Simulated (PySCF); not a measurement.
C8H10F2O at 2 levels of theory: results, times and hardware

C8H10F2O (SMILES CC(C)c1cc(C(F)F)co1) has 21 atoms, and is taken here as neutral and with spin multiplicity 1. A run at the B3LYP/def2-SVP level (204 basis functions) needed 15 s in PySCF, on 1 thread of an Intel Xeon 6985P-C. Every run below took under a minute.

Neighbour distances: C–F 1.36 Å, C–O 1.34 to 1.35 Å, C–C 1.36 to 1.53 Å, C–H 1.07 to 1.10 Å. NMR calculation, run with PySCF 2.14.0 (with in-house routines). Settings: pcSseg-1 (237 functions); density fitting; continuum solvent, cyclohexane. WP04 took 43 s on 1 thread of an Intel Xeon 6985P-C. Result: mean C shielding 78.9 ppm, mean H shielding 28.81 ppm, HOMO–LUMO gap 5.49 eV.

The geometry is the same as above. Single point, run with PySCF 2.14.0 (with in-house routines). Settings: def2-SVP (204 functions); density fitting; continuum solvent, cyclohexane. B3LYP took 15 s on 1 thread of an Intel Xeon 6985P-C. Result: energy −585.32893 hartree, HOMO–LUMO gap 6.20 eV, dipole 2.95 D.

Times are wall-clock times, each measured once on a shared host, where other jobs can slow it. Results belong to these settings; their convergence is not shown here.
